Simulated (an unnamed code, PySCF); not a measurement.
# What r²SCAN and CCSD(T) cost for C6H6FNO

C6H6FNO (SMILES COc1ccc(F)nc1) has 15 atoms, and is taken here as neutral and with spin multiplicity 1. A run at the CCSD(T)/def2-SVP level (156 basis functions) took 2.3 min in the unnamed code, on 2 threads of an Arm Neoverse V1.

Neighbour distances include: C–F 1.33 Å, C–O 1.35 to 1.40 Å, C–N 1.30 to 1.33 Å, C–C 1.38 to 1.40 Å. Single points, run with the unnamed code. Each one ran with 2 threads of an Arm Neoverse V1.

| Method | Basis | Energy (hartree) | Correlation energy (hartree) | Wall time | Notes |
| --- | --- | --- | --- | --- | --- |
| MP2 | def2-TZVPP (363 functions) | −461.23683 | −1.62513 | 29 s | 9 frozen orbitals |
| CCSD(T) | def2-SVP (156 functions) | −460.47726 | −1.39826 | 2.3 min | 9 frozen orbitals |

No ratio is drawn from the two times, since the runs differ in settings.

Another geometry was used too. Neighbour distances include: C–F 1.34 Å, C–O 1.35 to 1.41 Å, C–N 1.31 to 1.32 Å, C–C 1.38 to 1.40 Å. NMR calculation, run with PySCF 2.14.0 (with in-house routines). Settings: pcSseg-1 (183 functions); density fitting; PBE0. Result: mean C shielding 59.5 ppm, mean H shielding 26.02 ppm, HOMO–LUMO gap 5.77 eV.

Neighbour distances include: C–F 1.34 Å, C–O 1.35 to 1.41 Å, C–N 1.31 to 1.32 Å, C–C 1.38 to 1.40 Å. Single point, run with the unnamed code. Settings: def2-SVP (156 functions); no search from other starts. r²SCAN-D4 took 5.1 s on 2 threads of an Arm Neoverse V1. Result: energy −461.46511 hartree, HOMO–LUMO gap 4.16 eV.

The CCSD(T)/def2-SVP run was launched with `dft run input.yaml --threads 2 --pin off --max-ram 5220MiB --events-out events.jsonl --progress --plain --runs-dir runs`.

Each time is the wall time of a single run on a shared host, where other jobs can slow it. The times of the unnamed code are those of a development build of December 2026. Unless noted, its times include a search for a lower state from other starts. Results belong to these settings; their convergence is not shown here.
